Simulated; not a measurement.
# OsO3: results and run times by method

OsO3 has 4 atoms, and is taken here with a charge of −1 and with spin multiplicity 2. A run at the CCSD(T)/def2-SVPD level (104 basis functions) needed 72 s, on 4 threads of an Intel Xeon at 2.5 GHz, building on an earlier run.

Neighbour distances: Os–O 1.74 to 1.78 Å. Single points, computed with an electronic-structure code. Settings: unrestricted; no search from other starts; core potential. Hardware for each run: 4 threads of an Intel Xeon at 2.5 GHz.

| Method | Basis | Energy (hartree) | Correlation energy (hartree) | Wall time | Notes |
| --- | --- | --- | --- | --- | --- |
| LDA | def2-TZVPD (163 functions) | −314.90547 | – | 3.3 s | started from an earlier run |
| PBE-D4 | def2-TZVPD (163 functions) | −316.44313 | – | 7.5 s | started from an earlier run |
| r²SCAN-D4 | def2-TZVPD (163 functions) | −316.53981 | – | 10 s | started from an earlier run; also forces |
| LC-ωPBE | def2-TZVPD (163 functions) | −316.43824 | – | 15 s | started from an earlier run |
| PBE0-D4 | def2-TZVPD (163 functions) | −316.32638 | – | 17 s | started from an earlier run |
| ωB97M-V | def2-TZVPD (163 functions) | −316.40935 | – | 36 s | started from an earlier run |
| PBE-QIDH | def2-SVPD (104 functions) | −315.78933 | – | 14 s | 3 frozen orbitals |
| MP2 | def2-TZVPD (163 functions) | −315.79063 | −1.24036 | 12 s | 3 frozen orbitals; started from an earlier run |
| RPA@PBE | def2-TZVPD (163 functions) | −316.20211 | −1.74512 | 11 s | 3 frozen orbitals; started from an earlier run |
| CCSD(T) | def2-SVPD (104 functions) | −315.32210 | −1.06631 | 72 s | 3 frozen orbitals; started from an earlier run |

No ratio to PBE-D4/def2-TZVPD is drawn for the higher levels, because of different settings or a start from an earlier run. The highest filled level lies above zero in at least one run, where the extra charge is then held only by the finite basis. ⟨S²⟩ of the unrestricted determinant reaches 1.14, against 0.75 for a pure spin state. The T1 diagnostic reaches 0.055, so coupled cluster is less dependable here than usual.

The CCSD(T)/def2-SVPD run was launched with `dft run in.yaml --threads 4 --pin off --events-out ev --progress --plain --max-ram 3916MiB`.

Each time is the wall time of a single run on a shared host, where other jobs can slow it. The program was a development build of December 2026, and later builds may differ in speed. The results hold for the settings shown, and need not be converged.
